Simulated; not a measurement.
# What PBE and CCSD(T) cost for C2H3NaS

C2H3NaS has 7 atoms, and is taken here as neutral and with spin multiplicity 1. A run at the CCSD(T)/def2-TZVPP level (178 basis functions) took 60 s, on 2 threads of an Arm Neoverse V2. Every run below took under five minutes.

Neighbour distances include: C–S 1.77 Å, Na–C 2.28 Å, C–C 1.33 Å, S–H 1.35 Å. Single points, computed with an electronic-structure code. Settings: def2-TZVPP (178 functions). Hardware for each run: 2 threads of an Arm Neoverse V2.
- PBE-D4: 2.5 s; energy −638.10099 hartree
- r²SCAN-D4: 4.8 s; energy −638.37947 hartree
- B3LYP-D4: 3.5 s; energy −638.53013 hartree
- PBE0-D4: 3.0 s; energy −638.15042 hartree, HOMO–LUMO gap 3.65 eV
- ωB97M-V: 11 s; energy −638.41084 hartree
- CCSD(T) (8 frozen orbitals): 60 s; energy −637.58634 hartree, correlation energy −0.74612 hartree

At the same numerical settings on the same kind of machine, r²SCAN-D4 took about 1.9 times as long as PBE-D4, ωB97M-V about 4.2 times and CCSD(T) about 24 times.

The CCSD(T) run was launched with `dft run in.yaml --threads 2 --pin off --events-out ev --progress --plain --max-ram 4352MiB`.

Each time is the wall time of a single run on a shared host, where other jobs can slow it. The program was a development build of December 2026, and later builds may differ in speed. Unless noted, its times include a search for a lower state from other starts. Results belong to these settings; their convergence is not shown here.
